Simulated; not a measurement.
# CH5AlBN at 6 levels of theory: results, times and hardware

CH5AlBN (SMILES [BH2][AlH][CH]=N) has 9 atoms, and is taken here as neutral and with spin multiplicity 1. A run at the CCSD(T)/def2-TZVPP level (205 basis functions) took 20 s, on 2 threads of an AMD EPYC 9R45 (Zen 5). Every run below took under a minute.

Neighbour distances include: Al–C 1.99 Å, Al–B 2.12 Å, C–N 1.28 Å, Al–H 1.60 Å. Single points, computed with an electronic-structure code. Settings: def2-TZVPP (205 functions). Each one ran with 2 threads of an AMD EPYC 9R45 (Zen 5).
- PBE-D4: 0.85 s; energy −362.80232 hartree
- r²SCAN-D4: 1.6 s; energy −362.99768 hartree
- B3LYP-D4: 1.1 s; energy −363.14811 hartree
- PBE0-D4: 1.2 s; energy −362.83747 hartree, HOMO–LUMO gap 4.03 eV
- ωB97M-V: 3.2 s; energy −363.02722 hartree
- CCSD(T) (8 frozen orbitals): 20 s; energy −362.40166 hartree, correlation energy −0.60052 hartree

With matching settings and hardware, ωB97M-V took about 2.0 times as long as r²SCAN-D4, and CCSD(T) about 13 times.

The CCSD(T) run was launched with `dft run in.yaml --threads 2 --pin off --events-out ev --progress --plain --max-ram 4352MiB`.

Times are wall-clock times, each measured once on a shared host, where other jobs can slow it. The program was a development build of December 2026, and later builds may differ in speed. Unless noted, its times include a search for a lower state from other starts. The results hold for the settings shown, and need not be converged.
